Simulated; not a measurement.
# The cost of calculations on Rb2Cl

Rb2Cl has 3 atoms, and is taken here as neutral and with spin multiplicity 2. A run at the CCSD(T)/def2-TZVPD level (112 basis functions) needed 3.5 s, on 4 threads of an AMD EPYC 9B45 (Zen 5), building on an earlier run.

Neighbour distances: Rb–Rb 4.45 Å, Rb–Cl 3.03 Å. Single points, computed with an electronic-structure code. Settings: unrestricted; no search from other starts; core potential. Each one ran with 4 threads of an AMD EPYC 9B45 (Zen 5).

| Method | Basis | Energy (hartree) | Correlation energy (hartree) | Dipole (D) | Wall time | Notes |
| --- | --- | --- | --- | --- | --- | --- |
| BLYP-D4 | def2-TZVP (103 functions) | −508.43291 | – | – | 0.75 s | started from an earlier run |
| PBE-D4 | def2-TZVP (103 functions) | −508.30788 | – | – | 0.70 s | started from an earlier run |
| r²SCAN-D4 | def2-TZVP (103 functions) | −508.49676 | – | 1.95 | 1.4 s | started from an earlier run; also forces |
| BHLYP-D4 | def2-TZVP (103 functions) | −508.41474 | – | – | 0.85 s | started from an earlier run |
| PBE0 | def2-mTZVP (88 functions) | −508.34166 | – | 2.21 | 0.60 s | also forces |
| r²SCANh-D4 | def2-TZVP (103 functions) | −508.48427 | – | – | 1.4 s | started from an earlier run |
| B2PLYP | def2-TZVP (103 functions) | −508.19976 | – | – | 1.1 s | 5 frozen orbitals; started from an earlier run |
| MP2 | def2-TZVP (103 functions) | −507.55599 | −0.33240 | – | 0.30 s | 5 frozen orbitals; started from an earlier run |
| RPA@PBE | def2-TZVP (103 functions) | −507.75749 | −0.55340 | – | 0.95 s | 5 frozen orbitals; started from an earlier run |
| CCSD(T) | def2-TZVPD (112 functions) | −507.60206 | −0.37736 | – | 3.5 s | 5 frozen orbitals; started from an earlier run |

No ratio to PBE-D4/def2-TZVP is drawn for the higher levels, because of different settings or a start from an earlier run.

The CCSD(T)/def2-TZVPD run was launched with `dft run in.yaml --threads 4 --pin off --events-out ev --progress --plain --max-ram 3916MiB`.

Each time is the wall time of a single run on a shared host, where other jobs can slow it. The times of the program are those of a development build of December 2026. Results belong to these settings; their convergence is not shown here.
